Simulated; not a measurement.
# The cost of calculations on C9H21Ga

C9H21Ga has 31 atoms, and is taken here with a charge of +1 and with spin multiplicity 2. A run at the PBE0-D4/def2-TZVP level (453 basis functions) finished in 1.9 min, on 4 threads of an Arm Neoverse V2.

Neighbour distances: Ga–C 1.98 to 1.99 Å, C–C 1.53 to 1.54 Å, C–H 1.10 to 1.11 Å. Single points, run with an electronic-structure code. Settings: def2-TZVP (453 functions); unrestricted; no search from other starts. Each one ran with 4 threads of an Arm Neoverse V2.

| Method | Energy (hartree) | Wall time | Notes |
| --- | --- | --- | --- |
| PBE-D4 | −2279.49574 | 29 s | started from an earlier run |
| HF | −2276.10842 | 45 s | started from an earlier run |
| PBE0-D4 | −2279.59351 | 1.9 min |  |

No ratio to PBE-D4 is drawn for PBE0-D4, since the runs differ in settings.

The PBE0-D4 run was launched with `dft run in.yaml --threads 4 --pin off --events-out ev --progress --plain --max-ram 6963MiB`.

Times are wall-clock times, each measured once on a host shared with other jobs, which makes it rough. The program was a development build of December 2026, and later builds may differ in speed. The results hold for the settings shown, and need not be converged.
